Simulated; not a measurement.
# How long does RPA@PBE take for Ag4F3?

Ag4F3 has 7 atoms, and is taken here with a charge of +1 and with spin multiplicity 1. A run at the RPA@PBE/def2-TZVP level (253 basis functions) needed 16 s, on 4 threads of an Arm Neoverse V1, building on an earlier run. Every run below took under a minute.

Neighbour distances: Ag–Ag 3.04 to 3.28 Å, Ag–F 2.06 to 2.31 Å. Single points, computed with an electronic-structure code. Settings: def2-TZVP (253 functions); no search from other starts; core potential; started from an earlier run. Each one ran with 4 threads of an Arm Neoverse V1.

| Method | Energy (hartree) | Correlation energy (hartree) | HOMO–LUMO gap (eV) | Wall time | Notes |
| --- | --- | --- | --- | --- | --- |
| PBE-D4 | −887.24415 | – | 1.82 | 5.5 s | also forces |
| r²SCAN-D4 | −887.55723 | – | 2.27 | 9.0 s |  |
| B3LYP-D4 | −887.70020 | – | 3.58 | 8.5 s |  |
| HSE06-D4 | −887.15708 | – | 3.43 | 7.5 s |  |
| PBE0-D4 | −887.17336 | – | 4.21 | 8.5 s |  |
| B2PLYP | −886.75346 | – | – | 14 s | 3 frozen orbitals |
| MP2 | −885.46743 | −2.62982 | – | 8.5 s | 3 frozen orbitals |
| RPA@PBE | −886.25098 | −3.56756 | – | 16 s | 3 frozen orbitals |

No ratio to PBE-D4 is drawn for the higher levels, since the runs differ in settings.

The RPA@PBE run was launched with `dft run in.yaml --threads 4 --pin off --events-out ev --progress --plain --max-ram 4787MiB`.

Times are wall-clock times, each measured once on a shared host, where other jobs can slow it. The program was a development build of December 2026, and later builds may differ in speed. Results belong to these settings; their convergence is not shown here.
